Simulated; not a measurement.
# What PBE and CCSD(T) cost for C2H5Si

C2H5Si has 8 atoms, and is taken here as neutral and with spin multiplicity 2. A run at the CCSD(T)/def2-TZVPP level (174 basis functions) needed 2.4 min, on 2 threads of an Intel Xeon Platinum 8259CL (Cascade Lake).

Neighbour distances: Si–C 1.78 Å, C–C 1.49 Å, Si–H 1.51 Å, C–H 1.09 to 1.10 Å. Single points, computed with an electronic-structure code. Settings: def2-TZVPP (174 functions); unrestricted. Each one ran with 2 threads of an Intel Xeon Platinum 8259CL (Cascade Lake).

| Method | Energy (hartree) | Correlation energy (hartree) | Wall time | Notes |
| --- | --- | --- | --- | --- |
| PBE-D4 | −368.38732 | – | 4.3 s |  |
| r²SCAN-D4 | −368.56697 | – | 8.0 s |  |
| B3LYP-D4 | −368.67912 | – | 10 s |  |
| PBE0-D4 | −368.42353 | – | 9.5 s |  |
| ωB97M-V | −368.56866 | – | 17 s |  |
| CCSD(T) | −368.01193 | −0.48490 | 2.4 min | 7 frozen orbitals |

No ratio to PBE-D4 is drawn for the higher levels, because of different settings or searches for a lower state. ⟨S²⟩ of the unrestricted determinant reaches 1.14, against 0.75 for a pure spin state. The T1 diagnostic reaches 0.050, so coupled cluster is less dependable here than usual.

The CCSD(T) run was launched with `dft run in.yaml --threads 2 --pin off --events-out ev --progress --plain --max-ram 4352MiB`.

Times are wall-clock times, each measured once on a host shared with other jobs, which makes it rough. The program was a development build of December 2026, and later builds may differ in speed. Unless noted, its times include a search for a lower state from other starts. The results hold for the settings shown, and need not be converged.
